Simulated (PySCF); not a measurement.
# How long does PBE0 take for C5H15ClSi2?

C5H15ClSi2 (SMILES C[Si](C)(C)[Si](C)(C)Cl) has 23 atoms, and is taken here as neutral and with spin multiplicity 1. An NMR calculation at the PBE0/pcSseg-1 level (232 basis functions) finished in 75 s in PySCF, on 1 thread of an Arm Neoverse N1. Every run below took under five minutes.

Neighbour distances: Si–Cl 2.11 Å, Si–Si 2.34 Å, Si–C 1.88 to 1.89 Å, C–H 1.10 Å. NMR calculations, run with PySCF 2.14.0 (with in-house routines). Settings: pcSseg-1 (232 functions); density fitting. Hardware for each run: 1 thread of an Arm Neoverse N1.
- PBE0 (continuum solvent, dimethylsulfoxide): 75 s; mean C shielding 186.3 ppm, mean H shielding 30.96 ppm, HOMO–LUMO gap 7.67 eV
- WP04 (continuum solvent, chloroform): 74 s; mean C shielding 173.1 ppm, mean H shielding 31.28 ppm, HOMO–LUMO gap 7.12 eV
- ωB97X-D (continuum solvent, chloroform): 1.7 min; mean C shielding 186.2 ppm, mean H shielding 31.11 ppm, HOMO–LUMO gap 11.19 eV

No ratio to PBE0 is drawn for WP04 or ωB97X-D, since the runs differ in settings.

Each time is the wall time of a single run on a shared host, where other jobs can slow it. Results belong to these settings; their convergence is not shown here.
